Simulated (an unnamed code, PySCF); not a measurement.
What r²SCAN and CCSD(T) cost for C6H7NS

C6H7NS (SMILES Cc1cc(S)ccn1) has 15 atoms, and is taken here as neutral and with spin multiplicity 1. A run at the CCSD(T)/def2-SVP level (151 basis functions) needed 98 s in the unnamed code, on 2 threads of an Arm Neoverse V1.

Neighbour distances include: C–S 1.76 Å, C–N 1.33 to 1.34 Å, C–C 1.39 to 1.50 Å, S–H 1.35 Å. Single points, computed with the unnamed code. Hardware for each run: 2 threads of an Arm Neoverse V1.

Method   Basis                       Energy (hartree)  Correlation energy (hartree)  Wall time  Notes
MP2      def2-TZVPP (357 functions)  −684.70938        −1.33080                      35 s       12 frozen orbitals
CCSD(T)  def2-SVP (151 functions)    −684.10935        −1.18383                      98 s       12 frozen orbitals

No cost ratio is given, since the runs differ in settings.

Another geometry was used too. Neighbour distances include: C–S 1.77 Å, C–N 1.32 to 1.33 Å, C–C 1.38 to 1.50 Å, S–H 1.33 Å. NMR calculation with field gradients, computed with PySCF 2.14.0 (with in-house routines). Settings: pcSseg-1 (178 functions); density fitting; PBE0. Result: mean C shielding 62.6 ppm, mean H shielding 26.86 ppm, HOMO–LUMO gap 6.27 eV.

Another geometry was used too. Neighbour distances include: C–S 1.77 Å, C–N 1.32 Å, C–C 1.38 to 1.50 Å, S–H 1.33 Å. Single point, run with the unnamed code. Settings: def2-SVP (151 functions); no search from other starts. r²SCAN-D4 took 5.1 s on 2 threads of an Arm Neoverse V1. Result: energy −685.26928 hartree, HOMO–LUMO gap 4.64 eV.

The CCSD(T)/def2-SVP run was launched with:
    dft run input.yaml --threads 2 --pin off --max-ram 5220MiB --events-out events.jsonl --progress --plain --runs-dir runs

Each time is the wall time of a single run on a host shared with other jobs, which makes it rough. The times of the unnamed code are those of a development build of December 2026. Unless noted, its times include a search for a lower state from other starts. Results belong to these settings; their convergence is not shown here.
